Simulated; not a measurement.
# CH5AlOS2 at 8 levels of theory: results, times and hardware

CH5AlOS2 (SMILES C[O][Al]([SH])[SH]) has 10 atoms, and is taken here as neutral and with spin multiplicity 1. A run at the CCSD(T)/def2-TZVPP level (258 basis functions) finished in 7.5 s, on one NVIDIA H100 GPU and 2 threads of an AMD EPYC 7R13 (Zen 3). Every run below took under a minute.

Neighbour distances include: Al–S 2.17 to 2.18 Å, Al–O 1.68 Å, C–O 1.40 Å, S–H 1.34 to 1.35 Å. Single points, run with an electronic-structure code.

| Method | Basis | Energy (hartree) | Correlation energy (hartree) | HOMO–LUMO gap (eV) | Dipole (D) | Wall time | Hardware | Notes |
| --- | --- | --- | --- | --- | --- | --- | --- | --- |
| PBE-D4 | def2-TZVPP (258 functions) | −1154.76326 | – | 5.15 | 0.95 | 3.8 s | 2 threads, AMD EPYC 7R13 (Zen 3) | also forces |
| r²SCAN-D4 | def2-TZVPP (258 functions) | −1155.23561 | – | 5.88 | 1.01 | 7.0 s | 2 threads, AMD EPYC 7R13 (Zen 3) | also forces |
| B3LYP-D4 | def2-TZVPP (258 functions) | −1155.44942 | – | 6.67 | 1.00 | 8.0 s | 2 threads, AMD EPYC 7R13 (Zen 3) | also forces |
| PBE0-D4 | def2-TZVPP (258 functions) | −1154.85858 | – | 7.21 | – | 4.9 s | 2 threads, AMD EPYC 7R13 (Zen 3) |  |
| ωB97M-V | def2-TZVPP (258 functions) | −1155.26871 | – | 10.99 | 1.02 | 17 s | 2 threads, AMD EPYC 7R13 (Zen 3) | also forces |
| B2PLYP | def2-TZVPP (258 functions) | −1154.91922 | – | – | – | 8.5 s | 2 threads, AMD EPYC 7R13 (Zen 3) | 17 frozen orbitals |
| MP2 | def2-QZVPP (474 functions) | −1153.79202 | −0.90441 | – | – | 5.5 s | 1 × NVIDIA H100 + 2 threads, AMD EPYC 7R13 (Zen 3) | 17 frozen orbitals |
| CCSD(T) | def2-TZVPP (258 functions) | −1153.77858 | −0.92604 | – | – | 7.5 s | 1 × NVIDIA H100 + 2 threads, AMD EPYC 7R13 (Zen 3) | 17 frozen orbitals |

At the same numerical settings on the same kind of machine, r²SCAN-D4/def2-TZVPP took about 1.8 times as long as PBE-D4/def2-TZVPP, and ωB97M-V/def2-TZVPP about 4.3 times. No ratio to PBE-D4/def2-TZVPP is drawn for some of the others, since the runs differ in hardware or settings.

Neighbour distances at the start include: Al–S 2.19 to 2.20 Å, Al–O 1.64 Å, C–O 1.40 Å, S–H 1.32 to 1.33 Å. Geometry optimisation, run with an electronic-structure code. Settings: def2-TZVP (203 functions). PBE0-D4 took 36 s on one NVIDIA H100 GPU and 2 threads of an AMD EPYC 7R13 (Zen 3). Result: energy −1154.85615 hartree, dipole 1.00 D.

The CCSD(T)/def2-TZVPP run was launched with `dft run in.yaml --threads 2 --pin off --events-out ev --progress --plain --max-ram 22528MiB --backend cuda --devices 0, --max-vram 18GiB`.

Times are wall-clock times, each measured once on a shared host, where other jobs can slow it. Other jobs may have used the GPU too. The times of the program are those of a development build of December 2026. Unless noted, its times include a search for a lower state from other starts. The results hold for the settings shown, and need not be converged.
